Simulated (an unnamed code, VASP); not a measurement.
# Timings for ThN3: PBEsol and PBE0

The system is a crystal of composition ThN3. A run at the PBE0 level (4 atoms, 3×3×3 k mesh) took 2.3 min in VASP, with 1 MPI rank on an Intel Xeon Platinum 8488C (Sapphire Rapids).

Cell: 4 atoms, space group Pm-3m, edges of 3.666 Å, angles of 90°, 12.32 Å³ per atom. Single point, run with VASP 6.6.1. Settings: plane waves to 520 eV with PAW (N, Th); a 3×3×3 k mesh; no spin polarisation. PBE0 took 2.3 min with 1 MPI rank on an Intel Xeon Platinum 8488C (Sapphire Rapids). Result: no gap, pressure −4.5 GPa.

The time of PBE0 includes a first step with PBE, which took 5.6 s.

Another cell: 4 atoms, space group Pm-3m, edges of 4.333 Å, angles of 90°, 20.34 Å³ per atom. Single point with forces and stress, computed with the unnamed code. Settings: plane waves to 420 eV with PAW; an 8×8×8 k mesh; no spin polarisation; PBEsol. Result: no gap, pressure −0.1 GPa.

Each step of the PBE0 run was launched with `mpirun -np 1 vasp_std > vasp.out`.

Each time is the wall time of a single run on a shared host, where other jobs can slow it. The 3×3×3 mesh is coarse, and a denser one would cost more. The results hold for the settings shown, and need not be converged.
